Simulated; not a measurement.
# How long does PBE0 take for C2H8AlN?

C2H8AlN has 12 atoms, and is taken here as neutral and with spin multiplicity 3, which need not be its ground state. A run at the PBE0-D4/def2-TZVP level (178 basis functions) took 3.4 s, on 4 threads of an Arm Neoverse V1. Every run below took under ten seconds.

Neighbour distances: Al–N 1.79 Å, C–N 1.44 Å, Al–H 1.59 Å, C–H 1.10 to 1.11 Å. Single points, run with an electronic-structure code. Settings: def2-TZVP (178 functions); unrestricted; no search from other starts. Hardware for each run: 4 threads of an Arm Neoverse V1.

| Method | Energy (hartree) | Wall time | Notes |
| --- | --- | --- | --- |
| PBE-D4 | −377.80244 | 3.2 s | started from an earlier run |
| r²SCAN-D4 | −378.01435 | 6.5 s | started from an earlier run |
| PBE0-D4 | −377.84389 | 3.4 s |  |

No ratio to PBE-D4 is drawn for r²SCAN-D4 or PBE0-D4, because of different settings or a start from an earlier run.

The PBE0-D4 run was launched with `dft run in.yaml --threads 4 --pin off --events-out ev --progress --plain --max-ram 3916MiB`.

Times are wall-clock times, each measured once on a host shared with other jobs, which makes it rough. The times of the program are those of a development build of December 2026. The results hold for the settings shown, and need not be converged.
